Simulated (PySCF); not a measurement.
# NH2O at 6 levels of theory: results, times and hardware

NH2O has 4 atoms, and is taken here with a charge of −1 and with spin multiplicity 3, which need not be its ground state. A run at the CCSD(T)/jun-cc-pV(T+d)Z level (106 basis functions) needed 2.8 min in PySCF, on 1 thread of an Arm Neoverse V1. Every run below took under five minutes.

Neighbour distances: N–O 1.26 Å, N–H 1.02 Å. Single points, computed with PySCF 2.14.0 (with in-house routines). Settings: unrestricted.
- r²SCAN-D3(BJ) (ma-def2-TZVP, 82 functions; density fitting): 4.7 s on 1 thread of an Intel Xeon Platinum 8488C (Sapphire Rapids); energy −131.04427 hartree
- HF (jun-cc-pV(T+d)Z, 106 functions; density fitting): 0.54 s on 1 thread of an Arm Neoverse V1; energy −130.38433 hartree
- B3LYP-D3(BJ) (ma-def2-TZVP, 82 functions; density fitting): 1.3 s on 1 thread of an Intel Xeon Platinum 8488C (Sapphire Rapids); energy −131.11797 hartree
- PBE0-D3(BJ) (pcseg-2, 88 functions; density fitting): 1.2 s on 1 thread of an Intel Xeon Platinum 8488C (Sapphire Rapids); energy −130.94626 hartree
- MP2 (jun-cc-pV(T+d)Z, 106 functions; 2 frozen orbitals): 3.2 s on 1 thread of an Arm Neoverse V1; energy −130.82754 hartree, correlation energy −0.44317 hartree
- CCSD(T) (jun-cc-pV(T+d)Z, 106 functions; 2 frozen orbitals): 2.8 min on 1 thread of an Arm Neoverse V1; energy −130.85852 hartree, correlation energy −0.47415 hartree

At the same numerical settings on the same kind of machine, CCSD(T)/jun-cc-pV(T+d)Z took about 52 times as long as MP2/jun-cc-pV(T+d)Z. The highest filled level lies above zero in at least one run, where the extra charge is then held only by the finite basis. MP2/jun-cc-pV(T+d)Z gives 93 % of the correlation energy of CCSD(T)/jun-cc-pV(T+d)Z.

Times are wall-clock times, each measured once on a shared host, where other jobs can slow it. Results belong to these settings; their convergence is not shown here.
